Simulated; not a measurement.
# What LDA and B3LYP cost for SiH5O2F

SiH5O2F has 9 atoms, and is taken here as neutral and with spin multiplicity 1. A geometry optimisation at the B3LYP-D4/def2-SVP level (85 basis functions) took 15 s, on 2 threads of an Arm Neoverse V1.

Neighbour distances at the start: Si–O 1.66 to 1.73 Å, Si–H 1.48 Å, F–H 0.91 Å, O–H 0.97 Å. No bond of normal length joins SiH4O2 and HF, which come within 2.26 Å. Geometry optimisation, run with an electronic-structure code. Settings: def2-SVP (85 functions). B3LYP-D4 took 15 s on 2 threads of an Arm Neoverse V1. Result: energy −542.61265 hartree, dipole 3.38 D.

Neighbour distances at the start: Si–O 1.66 to 1.67 Å, Si–H 1.49 to 1.50 Å, F–H 0.94 Å, O–H 0.98 Å. No bond of normal length joins SiH4O2 and HF, which come within 2.20 Å. Geometry optimisation, run with an electronic-structure code. Settings: 6-31G* (74 functions). LDA took 4.7 s on 1 thread of an AMD EPYC 9R45 (Zen 5). Result: energy −539.91258 hartree, dipole 3.17 D.

The B3LYP-D4/def2-SVP run was launched with `dft run input.yaml --threads 2 --pin off --max-ram 3072MiB --backend cpu --events-out ev --progress --plain --runs-dir out`.

Each time is the wall time of a single run on a shared host, where other jobs can slow it. The times of the program are those of a development build of December 2026. Unless noted, its times include a search for a lower state from other starts. The results hold for the settings shown, and need not be converged.
